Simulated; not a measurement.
Timings for Al2Si62: PBEsol and HSE06

The system is a supercell of composition Al2Si62. A run at the HSE06 level (64 atoms, 1×1×1 shifted k mesh) finished in 83 s, on one NVIDIA H100 GPU and 2 threads of an AMD EPYC 7R13 (Zen 3). Every run below took under five minutes.

Cell: 64 atoms, edges of 10.866 Å, angles of 90°, 20.04 Å³ per atom. Single point with forces, populations and analysis of states, computed with an electronic-structure code. Settings: plane waves to 420 eV with PAW; a 1×1×1 shifted k mesh; no spin polarisation; symmetry off. HSE06 took 83 s on one NVIDIA H100 GPU and 2 threads of an AMD EPYC 7R13 (Zen 3). Result: largest force 0.295 eV/Å.

At one k point in this cell, the results of HSE06 may be off.

Starting cell: 64 atoms, edges of 10.866 Å, angles of 90°, 20.04 Å³ per atom. Its atoms' positions may differ from those above. Relaxation of the atoms, computed with an electronic-structure code. Further output: populations. Settings: plane waves to 420 eV with PAW; a 1×1×1 shifted k mesh; no spin polarisation; symmetry off. PBEsol took 17 s on one NVIDIA H100 GPU and 2 threads of an AMD EPYC 7R13 (Zen 3). Result: gap 0.02 eV.

The HSE06 run was launched with:
    dft run in.yaml --threads 2 --pin off --max-ram 20900MiB --runs-dir r --events-out ev --progress --plain --backend cuda --devices 0, --max-vram 18GiB

Times are wall-clock times, each measured once on a host shared with other jobs, which makes it rough. Other jobs may have used the GPU too. The times of the program are those of a development build of December 2026. Gaps lie between the cell's highest filled and lowest empty level on the k mesh. Results belong to these settings; their convergence is not shown here.
